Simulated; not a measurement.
# SnSi2H3F at 2 levels of theory: results, times and hardware

SnSi2H3F (SMILES F[SiH]=[Sn]=[SiH2]) has 7 atoms, and is taken here as neutral and with spin multiplicity 1. A run at the r²SCAN-D4/def2-SVP level (91 basis functions) needed 1.5 s, on 1 thread of an Intel Xeon 6975P-C (Granite Rapids).

Neighbour distances: Sn–Si 2.44 to 2.45 Å, Si–F 1.63 Å, Si–H 1.46 to 1.47 Å. Single points, run with an electronic-structure code. Each one ran with 1 thread of an Intel Xeon 6975P-C (Granite Rapids).

| Method | Basis | Energy (hartree) | HOMO–LUMO gap (eV) | Wall time | Notes |
| --- | --- | --- | --- | --- | --- |
| r²SCAN-D4 | def2-SVP (91 functions) | −894.64213 | 1.71 | 1.5 s | no search from other starts; core potential |
| HF | STO-3G (53 functions) | −6634.15986 | – | 0.56 s |  |

No cost ratio is given, since the runs differ in settings.

The r²SCAN-D4/def2-SVP run was launched with `dft run input.yaml --threads 1 --pin off --max-ram 2610MiB --events-out events.jsonl --progress --plain --runs-dir runs`.

Times are wall-clock times, each measured once on a shared host, where other jobs can slow it. The program was a development build of December 2026, and later builds may differ in speed. Unless noted, its times include a search for a lower state from other starts. Results belong to these settings; their convergence is not shown here.
